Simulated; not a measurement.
# CH4AlNSn at 3 levels of theory: results, times and hardware

CH4AlNSn has 8 atoms, and is taken here as neutral and with spin multiplicity 1. A run at the CCSD(T)/def2-SVP level (92 basis functions) took 27 s, on 1 thread of an AMD EPYC (Zen 3).

Neighbour distances include: Al–Sn 2.69 Å, Sn–N 2.61 Å, Al–N 1.77 Å, C–N 1.28 Å. Single points, computed with an electronic-structure code. Settings: core potential. Each one ran with 1 thread of an AMD EPYC (Zen 3).

| Method | Basis | Energy (hartree) | Correlation energy (hartree) | Wall time | Notes |
| --- | --- | --- | --- | --- | --- |
| MP2 | def2-TZVPP (210 functions) | −550.68185 | −0.76204 | 28 s | 11 frozen orbitals |
| CCSD(T) | def2-SVP (92 functions) | −550.23911 | −0.52110 | 27 s | 11 frozen orbitals |

No ratio is drawn from the two times, since the runs differ in settings.

Another geometry was used too. Neighbour distances include: Al–Sn 2.57 Å, Sn–N 2.58 Å, Al–N 1.87 Å, C–N 1.25 Å. Single point, computed with an electronic-structure code. Settings: def2-SVP (92 functions); no search from other starts; core potential. r²SCAN-D4 took 7.2 s on 1 thread of an AMD EPYC (Zen 3). Result: energy −551.80061 hartree.

The CCSD(T)/def2-SVP run was launched with `dft run input.yaml --threads 1 --pin off --max-ram 2610MiB --events-out events.jsonl --progress --plain --runs-dir runs`.

Each time is the wall time of a single run on a shared host, where other jobs can slow it. The program was a development build of December 2026, and later builds may differ in speed. Unless noted, its times include a search for a lower state from other starts. Results belong to these settings; their convergence is not shown here.
